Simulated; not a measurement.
# How long does CCSD(T) take for Si3N2H11O?

Si3N2H11O has 17 atoms, and is taken here as neutral and with spin multiplicity 2. A run at the CCSD(T)/def2-TZVPP level (373 basis functions) finished in 29 s, on one NVIDIA H100 GPU and 4 threads of an AMD EPYC 7R13 (Zen 3). Every run below took under a minute.

Neighbour distances: Si–N 1.72 to 1.73 Å, Si–H 1.48 to 1.50 Å, O–H 0.96 Å, N–H 1.01 Å. No bond of normal length joins Si3N2H9 and H2O, which come within 2.16 Å. The geometry need not be a minimum. Single points, computed with an electronic-structure code. Settings: unrestricted.

| Method | Basis | Energy (hartree) | Correlation energy (hartree) | Wall time | Hardware | Notes |
| --- | --- | --- | --- | --- | --- | --- |
| LDA | def2-TZVPP (373 functions) | −1054.98883 | – | 1.8 s | 1 × NVIDIA H100 + 4 threads, AMD EPYC 7R13 (Zen 3) |  |
| PBE-D4 | def2-TZVPP (373 functions) | −1059.31758 | – | 2.6 s | 1 × NVIDIA H100 + 4 threads, AMD EPYC 7R13 (Zen 3) |  |
| B97M-V | def2-TZVPP (373 functions) | −1059.72103 | – | 4.3 s | 1 × NVIDIA H100 + 4 threads, AMD EPYC 7R13 (Zen 3) |  |
| r²SCAN-D4 | def2-TZVPP (373 functions) | −1059.81212 | – | 3.3 s | 1 × NVIDIA H100 + 4 threads, AMD EPYC 7R13 (Zen 3) |  |
| HF | STO-3G (53 functions) | −1044.51495 | – | 0.35 s | 4 threads, AMD EPYC 7R13 (Zen 3) |  |
| B3LYP-D4 | def2-TZVPP (373 functions) | −1060.08770 | – | 2.6 s | 1 × NVIDIA H100 + 4 threads, AMD EPYC 7R13 (Zen 3) |  |
| PBE0-D4 | def2-TZVPP (373 functions) | −1059.41685 | – | 3.0 s | 1 × NVIDIA H100 + 4 threads, AMD EPYC 7R13 (Zen 3) |  |
| ωB97M-V | def2-TZVPP (373 functions) | −1059.83621 | – | 4.7 s | 1 × NVIDIA H100 + 4 threads, AMD EPYC 7R13 (Zen 3) |  |
| B2PLYP | def2-TZVPP (373 functions) | −1059.48487 | – | 4.8 s | 1 × NVIDIA H100 + 4 threads, AMD EPYC 7R13 (Zen 3) | 18 frozen orbitals |
| MP2 | def2-QZVPP (711 functions) | −1058.31242 | −1.12142 | 3.9 s | 1 × NVIDIA H100 + 4 threads, AMD EPYC 7R13 (Zen 3) | 18 frozen orbitals |
| RPA@PBE | def2-TZVPP (373 functions) | −1058.86204 | −1.79672 | 5.5 s | 1 × NVIDIA H100 + 4 threads, AMD EPYC 7R13 (Zen 3) | 18 frozen orbitals |
| CCSD(T) | def2-TZVPP (373 functions) | −1058.30594 | −1.15249 | 29 s | 1 × NVIDIA H100 + 4 threads, AMD EPYC 7R13 (Zen 3) | 18 frozen orbitals |

No ratio to PBE-D4/def2-TZVPP is drawn for the higher levels, because of different settings or searches for a lower state.

The CCSD(T)/def2-TZVPP run was launched with `dft run in.yaml --threads 4 --pin off --events-out ev --progress --plain --max-ram 63488MiB --backend cuda --devices 0, --max-vram 37GiB`.

Times are wall-clock times, each measured once on a shared host, where other jobs can slow it. Other jobs may have used the GPU too. The program was a development build of December 2026, and later builds may differ in speed. Unless noted, its times include a search for a lower state from other starts. Results belong to these settings; their convergence is not shown here.
